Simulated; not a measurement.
# The cost of calculations on In2NH4O

In2NH4O has 8 atoms, and is taken here as neutral and with spin multiplicity 2. A run at the r²SCAN-D4/def2-SVP level (100 basis functions) needed 3.3 s, on 2 threads of an Intel Xeon Platinum 8488C (Sapphire Rapids). Every run below took under a minute.

Neighbour distances: In–O 2.24 to 2.44 Å, In–N 2.49 to 2.59 Å, O–H 0.96 Å, N–H 1.02 Å. No bond of normal length joins In2NH3O and H, which come within 2.16 Å. Single points, run with an electronic-structure code. Settings: unrestricted. Each run used 2 threads of an Intel Xeon Platinum 8488C (Sapphire Rapids).
- r²SCAN-D4 (def2-SVP, 100 functions; no search from other starts; core potential): 3.3 s; energy −512.61386 hartree
- HF (STO-3G, 68 functions): 12 s; energy −11495.51325 hartree

No ratio is drawn from the two times, since the runs differ in settings.

The r²SCAN-D4/def2-SVP run was launched with `dft run input.yaml --threads 2 --pin off --max-ram 4350MiB --events-out events.jsonl --progress --plain --runs-dir runs`.

Each time is the wall time of a single run on a shared host, where other jobs can slow it. The times of the program are those of a development build of December 2026. Unless noted, its times include a search for a lower state from other starts. Results belong to these settings; their convergence is not shown here.
